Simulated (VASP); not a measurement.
# K2LiScI6 at 2 levels of theory: results, times and hardware

The system is a crystal of composition K2LiScI6. A run at the HSE06 level (10 atoms, 2×2×2 k mesh) took 5.1 min in VASP, on one NVIDIA H100 GPU and 1 MPI rank on an AMD EPYC 7R13 (Zen 3).

Cell: 10 atoms, space group Fm-3m, edges of 8.281 Å, angles of 60°, 40.15 Å³ per atom. Single points with forces, stress and fields on a grid, computed with VASP 6.6.1. Settings: plane waves to 520 eV with PAW (I, K_sv, Li_sv, Sc_sv); a 2×2×2 k mesh; no spin polarisation. Hardware for each run: one NVIDIA H100 GPU and 1 MPI rank on an AMD EPYC 7R13 (Zen 3).
- PBE: 38 s; gap 2.04 eV, largest force 0.003 eV/Å
- HSE06 (PRECFOCK = Fast): 5.1 min; gap 3.20 eV, largest force 0.090 eV/Å

No ratio is drawn from the two times, because of a GPU on a shared host. The gap is 1.16 eV wider with HSE06 than with PBE. The time of HSE06 includes a first step with PBE, which took 32 s.

Each step of the HSE06 run was launched with `mpirun -np 1 vasp_std > vasp.out`.

Times are wall-clock times, each measured once on a host shared with other jobs, which makes it rough. Other jobs may have used the GPU too. Gaps are read on the k mesh, which can miss the band edges. Results belong to these settings; their convergence is not shown here.
